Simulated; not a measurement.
# What PBE and CCSD(T) cost for AlH4S2

AlH4S2 has 7 atoms, and is taken here with a charge of +1 and with spin multiplicity 1. A run at the CCSD(T)/def2-TZVPP level (182 basis functions) finished in 18 s, on 2 threads of an Intel Xeon Platinum 8259CL (Cascade Lake). Every run below took under a minute.

Neighbour distances: Al–S 2.13 to 2.41 Å, S–H 1.35 Å, Al–H 1.56 Å. Single points, run with an electronic-structure code. Settings: def2-TZVPP (182 functions). Hardware for each run: 2 threads of an Intel Xeon Platinum 8259CL (Cascade Lake).

| Method | Energy (hartree) | Correlation energy (hartree) | HOMO–LUMO gap (eV) | Wall time | Notes |
| --- | --- | --- | --- | --- | --- |
| PBE-D4 | −1040.55591 | – | – | 1.8 s |  |
| r²SCAN-D4 | −1040.95490 | – | – | 3.2 s |  |
| B3LYP-D4 | −1041.10565 | – | – | 2.5 s |  |
| PBE0-D4 | −1040.64575 | – | 6.32 | 2.6 s |  |
| ωB97M-V | −1040.96545 | – | – | 7.5 s |  |
| CCSD(T) | −1039.65321 | −0.49981 | – | 18 s | 15 frozen orbitals |

At the same numerical settings on the same kind of machine, r²SCAN-D4 took about 1.8 times as long as PBE-D4, ωB97M-V about 4.3 times and CCSD(T) about 10 times.

The CCSD(T) run was launched with `dft run in.yaml --threads 2 --pin off --events-out ev --progress --plain --max-ram 4352MiB`.

Times are wall-clock times, each measured once on a host shared with other jobs, which makes it rough. The program was a development build of December 2026, and later builds may differ in speed. Unless noted, its times include a search for a lower state from other starts. The results hold for the settings shown, and need not be converged.
